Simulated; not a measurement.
# The cost of calculations on Si3Te

Si3Te has 4 atoms, and is taken here with a charge of −1 and with spin multiplicity 2. A run at the PBE0-D4/def2-TZVPD level (188 basis functions) took 9.0 s, on 4 threads of an Arm Neoverse V1. Every run below took under a minute.

Neighbour distances: Si–Te 2.54 Å, Si–Si 2.29 to 2.43 Å. Single points, run with an electronic-structure code. Settings: def2-TZVPD (188 functions); unrestricted; no search from other starts; core potential. Hardware for each run: 4 threads of an Arm Neoverse V1.

| Method | Energy (hartree) | Wall time | Notes |
| --- | --- | --- | --- |
| PBE-D4 | −1136.15429 | 5.5 s | started from an earlier run |
| r²SCAN-D4 | −1136.60665 | 13 s | started from an earlier run |
| PBE0-D4 | −1136.23601 | 9.0 s |  |

No ratio to PBE-D4 is drawn for r²SCAN-D4 or PBE0-D4, because of different settings or a start from an earlier run. The highest filled level lies above zero in at least one run, where the extra charge is then held only by the finite basis.

The PBE0-D4 run was launched with `dft run in.yaml --threads 4 --pin off --events-out ev --progress --plain --max-ram 4787MiB`.

Each time is the wall time of a single run on a shared host, where other jobs can slow it. The times of the program are those of a development build of December 2026. Results belong to these settings; their convergence is not shown here.
